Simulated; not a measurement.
# How long does B2GP-PLYP take for SnH3O3Cl?

SnH3O3Cl has 8 atoms, and is taken here with a charge of +1 and with spin multiplicity 2. A run at the B2GP-PLYP/def2-TZVP level (198 basis functions) finished in 84 s, on 4 threads of an Arm Neoverse V2. Every run below took under five minutes.

Neighbour distances: Sn–Cl 2.34 Å, Sn–O 1.96 Å, O–H 0.97 Å. Single point, computed with an electronic-structure code. Settings: def2-TZVPD (249 functions); unrestricted; core potential. PBE0 took 1.9 min on 2 threads of an Arm Neoverse V2. Result: energy −901.39939 hartree.

Another geometry was used too. Neighbour distances: Sn–Cl 2.30 Å, Sn–O 1.93 to 1.94 Å, O–H 0.96 Å. Single point, computed with an electronic-structure code. Settings: def2-TZVP (198 functions); unrestricted; core potential. B2GP-PLYP (12 frozen orbitals) took 84 s on 4 threads of an Arm Neoverse V2. Result: energy −901.13962 hartree.

The B2GP-PLYP/def2-TZVP run was launched with `dft run in.yaml --threads 4 --pin off --events-out ev --progress --plain --max-ram 10444MiB`.

Each time is the wall time of a single run on a shared host, where other jobs can slow it. The times of the program are those of a development build of December 2026. Unless noted, its times include a search for a lower state from other starts. Results belong to these settings; their convergence is not shown here.
